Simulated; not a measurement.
# The cost of calculations on Ti6WN8

The system is a supercell of composition Ti6WN8. A run at the r²SCAN level (15 atoms, 4×4×4 k mesh) needed 27 s, on 4 threads of an Intel Xeon Platinum 8259CL (Cascade Lake). Every run below took under a minute.

Cell: 15 atoms, edges of 6.006 Å, angles of 60°, 10.21 Å³ per atom. Single points with forces, computed with an electronic-structure code. Settings: a 4×4×4 k mesh; no spin polarisation. Each run used 4 threads of an Intel Xeon Platinum 8259CL (Cascade Lake).

| Method | Basis | Gap (eV) | Largest force (eV/Å) | Wall time |
| --- | --- | --- | --- | --- |
| LDA | PAW (an earlier set), 420 eV | none | 0.340 | 15 s |
| PBEsol | PAW (an earlier set), 420 eV | none | 0.160 | 14 s |
| r²SCAN | PAW (an earlier set), 500 eV | none | 0.236 | 27 s |

No ratio to LDA is drawn for r²SCAN, since the runs differ in settings.

The r²SCAN run was launched with `dft run input.yaml --threads 4 --pin off --max-ram 9420MiB --backend cpu --events-out ev --progress --plain --runs-dir out`.

Times are wall-clock times, each measured once on a shared host, where other jobs can slow it. The times of the program are those of a development build of December 2026. The results hold for the settings shown, and need not be converged.
